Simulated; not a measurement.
# What PBE and PBE0 cost for WCl5

WCl5 has 6 atoms, and is taken here with a charge of +1 and with spin multiplicity 3, which need not be its ground state. A run at the PBE0-D4/def2-TZVP level (225 basis functions) finished in 31 s, on 4 threads of an Arm Neoverse V2. Every run below took under a minute.

Neighbour distances: W–Cl 2.26 to 2.34 Å. Single points, computed with an electronic-structure code. Settings: def2-TZVP (225 functions); unrestricted; no search from other starts; core potential. Each one ran with 4 threads of an Arm Neoverse V2.

| Method | Energy (hartree) | Wall time | Notes |
| --- | --- | --- | --- |
| PBE-D4 | −2367.14878 | 14 s | started from an earlier run |
| BHLYP-D4 | −2367.85041 | 38 s | started from an earlier run |
| PBE0-D4 | −2367.23942 | 31 s |  |

No ratio to PBE-D4 is drawn for BHLYP-D4 or PBE0-D4, because of different settings or a start from an earlier run.

The PBE0-D4 run was launched with `dft run in.yaml --threads 4 --pin off --events-out ev --progress --plain --max-ram 4787MiB`.

Times are wall-clock times, each measured once on a host shared with other jobs, which makes it rough. The program was a development build of December 2026, and later builds may differ in speed. The results hold for the settings shown, and need not be converged.
